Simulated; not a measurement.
# What r²SCAN and CCSD(T) cost for B2SiHCl

B2SiHCl has 5 atoms, and is taken here with a charge of +1 and with spin multiplicity 2. A run at the CCSD(T)/def2-SVP level (69 basis functions) finished in 6.3 s, on 1 thread of an Intel Xeon 6975P-C (Granite Rapids). Every run below took under a minute.

Neighbour distances: B–Cl 1.64 Å, B–Si 1.95 Å, B–B 1.60 Å, B–H 1.22 Å. Single points, computed with an electronic-structure code. Settings: unrestricted. Each one ran with 1 thread of an Intel Xeon 6975P-C (Granite Rapids).
- PBE0 (def2-TZVPD, 172 functions; also forces): 24 s; energy −799.31190 hartree
- MP2 (def2-TZVPP, 160 functions; 12 frozen orbitals): 17 s; energy −798.50277 hartree, correlation energy −0.42041 hartree
- CCSD(T) (def2-SVP, 69 functions; 12 frozen orbitals): 6.3 s; energy −798.16679 hartree, correlation energy −0.39626 hartree

No ratio to PBE0/def2-TZVPD is drawn for MP2/def2-TZVPP or CCSD(T)/def2-SVP, since the runs differ in settings.

Another geometry was used too. Neighbour distances: B–Cl 1.58 Å, B–Si 1.96 Å, B–B 1.55 Å, B–H 1.18 Å. Single point, run with an electronic-structure code. Settings: def2-SVP (69 functions); unrestricted; no search from other starts. r²SCAN-D4 took 2.0 s on 1 thread of an Intel Xeon 6975P-C (Granite Rapids). Result: energy −799.25043 hartree.

The CCSD(T)/def2-SVP run was launched with `dft run input.yaml --threads 1 --pin off --max-ram 2610MiB --events-out events.jsonl --progress --plain --runs-dir runs`.

Each time is the wall time of a single run on a host shared with other jobs, which makes it rough. The program was a development build of December 2026, and later builds may differ in speed. Unless noted, its times include a search for a lower state from other starts. The results hold for the settings shown, and need not be converged.
